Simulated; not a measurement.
# The cost of calculations on CH2OSi2

CH2OSi2 (SMILES [SiH][SiH-]1=[C]O1) has 6 atoms, and is taken here with a charge of −1 and with spin multiplicity 2. A run at the r²SCAN-D4/def2-SVPD level (107 basis functions) took 2.0 s, on 2 threads of an Intel Xeon 6975P-C (Granite Rapids). Every run below took under ten seconds.

Neighbour distances include: Si–Si 1.77 Å, Si–O 1.70 Å, Si–C 1.82 Å, C–O 1.23 Å. Single points, run with an electronic-structure code. Settings: unrestricted. Each run used 2 threads of an Intel Xeon 6975P-C (Granite Rapids).
- r²SCAN-D4 (def2-SVPD, 107 functions; no search from other starts): 2.0 s; energy −692.82189 hartree
- HF (STO-3G, 30 functions): 0.48 s; energy −683.00495 hartree

No cost ratio is given, since the runs differ in settings. The highest filled level lies above zero in at least one run, where the extra charge is then held only by the finite basis.

The r²SCAN-D4/def2-SVPD run was launched with `dft run input.yaml --threads 2 --pin off --max-ram 4350MiB --events-out events.jsonl --progress --plain --runs-dir runs`.

Times are wall-clock times, each measured once on a host shared with other jobs, which makes it rough. The times of the program are those of a development build of December 2026. Unless noted, its times include a search for a lower state from other starts. Results belong to these settings; their convergence is not shown here.
